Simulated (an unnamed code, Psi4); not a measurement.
# How long does CCSD(T) take for C2H3ClF2?

C2H3ClF2 has 8 atoms, and is taken here with a charge of +1 and with spin multiplicity 2. A run at the CCSD(T)/cc-pVDZ level (89 basis functions) needed 3.0 min in the unnamed code, on 1 thread of an Arm Neoverse V1.

Neighbour distances: C–Cl 1.78 Å, C–F 1.34 Å, C–C 1.50 Å, C–H 1.09 Å. Single points, run with the unnamed code. Settings: cc-pVDZ (89 functions); unrestricted. Each one ran with 1 thread of an Arm Neoverse V1.

| Method | Energy (hartree) | Correlation energy (hartree) | Wall time | Notes |
| --- | --- | --- | --- | --- |
| PBE | −737.02374 | – | 55 s |  |
| SVWN5 | −734.02669 | – | 31 s |  |
| r²SCAN | −737.33865 | – | 2.3 min |  |
| HF | −735.47043 | – | 14 s |  |
| B3LYP | −737.50149 | – | 41 s |  |
| HSE06 | −737.04117 | – | 45 s |  |
| PBE0 | −737.06029 | – | 42 s |  |
| B2PLYP | −737.11058 | – | 49 s | 9 frozen orbitals |
| MP2 | −736.22952 | −0.75909 | 16 s | 9 frozen orbitals |
| RPA@PBE | −736.61082 | −1.23141 | 84 s | 9 frozen orbitals |
| CCSD(T) | −736.28964 | −0.81921 | 3.0 min | 9 frozen orbitals |

No ratio to PBE is drawn for the higher levels, because of different settings or searches for a lower state. MP2 gives 93 % of the correlation energy of CCSD(T).

The geometry is the same as above. Single points, run with Psi4 1.11. Settings: cc-pVDZ (89 functions); unrestricted.

| Method | Energy (hartree) | Correlation energy (hartree) | Notes |
| --- | --- | --- | --- |
| PBE | −737.02374 | – |  |
| r²SCAN | −737.33508 | – |  |
| HF | −735.47043 | – | also forces |
| PBE0 | −737.05575 | – | also forces |
| B2PLYP | −737.11061 | – | 9 frozen orbitals; density fitting for correlation |
| MP2 | −736.22952 | −0.75909 | 9 frozen orbitals |
| MP3 | −736.25736 | −0.78693 | 9 frozen orbitals |
| CCSD | −736.26953 | −0.79910 | 9 frozen orbitals |

No ratio to PBE is drawn for the higher levels, since the runs differ in hardware or settings. MP2 gives 95 % of the correlation energy of CCSD.

The CCSD(T) run was launched with `dft run run.yaml --threads 1 --pin off --max-ram 3480MiB --events-out events.jsonl --progress --plain --runs-dir runs`.

Each time is the wall time of a single run on a shared host, where other jobs can slow it. The unnamed code was a development build of December 2026, and later builds may differ in speed. Unless noted, its times include a search for a lower state from other starts. Results belong to these settings; their convergence is not shown here.
